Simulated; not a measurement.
Timings for ZnGeSiH5F: HF and r²SCAN

ZnGeSiH5F has 9 atoms, and is taken here as neutral and with spin multiplicity 1. A run at the r²SCAN-D4/def2-SVP level (120 basis functions) finished in 3.3 s, on 2 threads of an Intel Xeon Platinum 8259CL (Cascade Lake). Every run below took under ten seconds.

Neighbour distances include: Zn–Si 2.36 Å, Ge–F 1.93 Å, Ge–H 1.66 Å, Zn–H 1.53 Å. No bond of normal length joins GeHF and ZnSiH4, which come within 2.11 Å. Single points, computed with an electronic-structure code. Hardware for each run: 2 threads of an Intel Xeon Platinum 8259CL (Cascade Lake).

Method     Basis                     Energy (hartree)  HOMO–LUMO gap (eV)  Wall time  Notes
r²SCAN-D4  def2-SVP (120 functions)  −4247.94651       3.22                3.3 s      no search from other starts
HF         STO-3G (55 functions)     −4195.42131       –                   6.9 s

No cost ratio is given, since the runs differ in settings.

The r²SCAN-D4/def2-SVP run was launched with:
    dft run input.yaml --threads 2 --pin off --max-ram 4350MiB --events-out events.jsonl --progress --plain --runs-dir runs

Each time is the wall time of a single run on a shared host, where other jobs can slow it. The program was a development build of December 2026, and later builds may differ in speed. Unless noted, its times include a search for a lower state from other starts. Results belong to these settings; their convergence is not shown here.
